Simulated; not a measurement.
# Timings for AlSiH6OF: PBE and BHLYP

AlSiH6OF has 10 atoms, and is taken here as neutral and with spin multiplicity 1. A geometry optimisation at the BHLYP/cc-pVDZ level (94 basis functions) finished in 46 s, on 2 threads of an Arm Neoverse V2. Every run below took under a minute.

Neighbour distances at the start include: Al–F 1.69 Å, Si–O 1.69 Å, Si–H 1.48 Å, Al–H 1.57 Å. No bond of normal length joins AlH2F and SiH4O, which come within 2.12 Å. Geometry optimisation, computed with an electronic-structure code. Settings: cc-pVDZ (94 functions). BHLYP took 46 s on 2 threads of an Arm Neoverse V2. Result: energy −710.63229 hartree, dipole 5.34 D.

Neighbour distances at the start include: Al–F 1.68 Å, Si–O 1.70 Å, Si–H 1.50 to 1.51 Å, Al–H 1.57 to 1.59 Å. No bond of normal length joins AlH2F and SiH4O, which come within 1.87 Å. Geometry optimisation, computed with an electronic-structure code. Settings: def2-SVP (94 functions). PBE took 42 s on 2 threads of an Intel Xeon Platinum 8375C (Ice Lake). Result: energy −709.91774 hartree, dipole 3.76 D.

The BHLYP/cc-pVDZ run was launched with `dft run input.yaml --threads 2 --pin off --max-ram 3072MiB --backend cpu --events-out ev --progress --plain --runs-dir out`.

Each time is the wall time of a single run on a host shared with other jobs, which makes it rough. The times of the program are those of a development build of December 2026. Unless noted, its times include a search for a lower state from other starts. Results belong to these settings; their convergence is not shown here.
